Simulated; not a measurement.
# Li2BeSnS4: results and run times by method

The system is a crystal of composition Li2BeSnS4. A run at the r²SCAN level (8 atoms, 8×8×8 k mesh) needed 37 s, on 2 threads of an Arm Neoverse V1. Every run below took under a minute.

Cell: 8 atoms, space group I-42m, edges of 6.820 Å, angles of 135.1°, 135.1° and 65.3°, 19.45 Å³ per atom. Single points with forces, stress and bands on a path, run with an electronic-structure code. Settings: an 8×8×8 k mesh; no spin polarisation. Each run used 2 threads of an Arm Neoverse V1.
- PBE (plane waves to 420 eV with PAW): 17 s; gap 1.68 eV, pressure 1.2 GPa, largest force 0.226 eV/Å
- r²SCAN (plane waves to 500 eV with PAW): 37 s; gap 2.08 eV, pressure 0.0 GPa, largest force 0.001 eV/Å

No ratio is drawn from the two times, since the runs differ in settings.

Starting cell: 8 atoms, space group I-42m, edges of 6.789 Å, angles of 135.3°, 135.3° and 65.1°, 19.09 Å³ per atom. Relaxation of cell and atoms, run with an electronic-structure code. Settings: plane waves to 500 eV with PAW; a 6×6×6 k mesh; no spin polarisation. r²SCAN+rVV10 took 53 s on 4 threads of an Arm Neoverse V1. Result: relaxed volume 19.20 Å³/atom, gap 2.09 eV.

The r²SCAN run was launched with `dft run input.yaml --threads 2 --pin off --max-ram 3686MiB --backend cpu --events-out ev --progress --plain --runs-dir out`.

Times are wall-clock times, each measured once on a shared host, where other jobs can slow it. The program was a development build of December 2026, and later builds may differ in speed. Gaps are read on the k mesh, which can miss the band edges. Results belong to these settings; their convergence is not shown here.
